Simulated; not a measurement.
# Timings for CH7GaSZn: HF and r²SCAN

CH7GaSZn has 11 atoms, and is taken here as neutral and with spin multiplicity 1. A run at the r²SCAN-D4/def2-SVP level (130 basis functions) finished in 3.3 s, on 2 threads of an Arm Neoverse V1. Every run below took under ten seconds.

Neighbour distances include: Ga–S 2.45 Å, C–S 1.83 Å, Ga–H 1.54 to 1.57 Å, Zn–H 1.84 Å. Single points, computed with an electronic-structure code. Each run used 2 threads of an Arm Neoverse V1.
- r²SCAN-D4 (def2-SVP, 130 functions; no search from other starts): 3.3 s; energy −4143.98181 hartree
- HF (STO-3G, 57 functions): 3.9 s; energy −4092.70926 hartree

No cost ratio is given, since the runs differ in settings.

The r²SCAN-D4/def2-SVP run was launched with `dft run input.yaml --threads 2 --pin off --max-ram 4350MiB --events-out events.jsonl --progress --plain --runs-dir runs`.

Each time is the wall time of a single run on a host shared with other jobs, which makes it rough. The program was a development build of December 2026, and later builds may differ in speed. Unless noted, its times include a search for a lower state from other starts. The results hold for the settings shown, and need not be converged.
